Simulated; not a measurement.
How long does PBE0 take for C6H14Cl4In2O2?

C6H14Cl4In2O2 has 28 atoms, and is taken here as neutral and with spin multiplicity 3, which need not be its ground state. A run at the PBE0-D4/def2-TZVP level (580 basis functions) needed 23 s, on one NVIDIA H100 GPU and 2 threads of an AMD EPYC 7R13 (Zen 3). Every run below took under a minute.

Neighbour distances include: In–In 3.35 Å, In–Cl 2.36 Å, In–O 2.15 Å, C–O 1.45 Å. Single points, run with an electronic-structure code. Settings: def2-TZVP (580 functions); unrestricted; no search from other starts; density fitting; core potential. Hardware for each run: one NVIDIA H100 GPU and 2 threads of an AMD EPYC 7R13 (Zen 3).

Method     Energy (hartree)  Wall time  Notes
PBE-D4     −2607.75401       15 s       started from an earlier run
r²SCAN-D4  −2608.77360       21 s       started from an earlier run
PBE0-D4    −2607.90034       23 s

No ratio to PBE-D4 is drawn for r²SCAN-D4 or PBE0-D4, because of different settings or a start from an earlier run.

The PBE0-D4 run was launched with:
    dft run in.yaml --threads 2 --pin off --events-out ev --progress --plain --max-ram 32768MiB --backend cuda --devices 0, --max-vram 18GiB

Each time is the wall time of a single run on a shared host, where other jobs can slow it. Other jobs may have used the GPU too. The times of the program are those of a development build of December 2026. Results belong to these settings; their convergence is not shown here.
